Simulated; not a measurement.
# CH7GaSn at 2 levels of theory: results, times and hardware

CH7GaSn (SMILES [CH3][GaH][SnH3]) has 10 atoms, and is taken here as neutral and with spin multiplicity 3, which need not be its ground state. A run at the PBE0/def2-TZVPD level (210 basis functions) finished in 17 s, on 2 threads of an Arm Neoverse V2.

Neighbour distances include: Ga–Sn 2.65 Å, Ga–C 1.98 Å, Sn–H 1.72 to 1.73 Å, Ga–H 1.58 Å. Single point, computed with an electronic-structure code. Settings: def2-TZVPD (210 functions); unrestricted; core potential. PBE0 took 17 s on 2 threads of an Arm Neoverse V2. Result: energy −2181.03707 hartree.

Another geometry was used too. Neighbour distances include: Ga–Sn 2.63 Å, Ga–C 2.03 Å, Sn–H 1.68 to 1.69 Å, Ga–H 1.60 Å. Single point, run with an electronic-structure code. Settings: def2-SVP (107 functions); unrestricted; no search from other starts; core potential. r²SCAN-D4 took 4.5 s on 2 threads of an Arm Neoverse V2. Result: energy −2181.07849 hartree.

The PBE0/def2-TZVPD run was launched with `dft run input.yaml --threads 2 --pin off --max-ram 4350MiB --events-out events.jsonl --progress --plain --runs-dir runs`.

Each time is the wall time of a single run on a shared host, where other jobs can slow it. The times of the program are those of a development build of December 2026. Unless noted, its times include a search for a lower state from other starts. The results hold for the settings shown, and need not be converged.
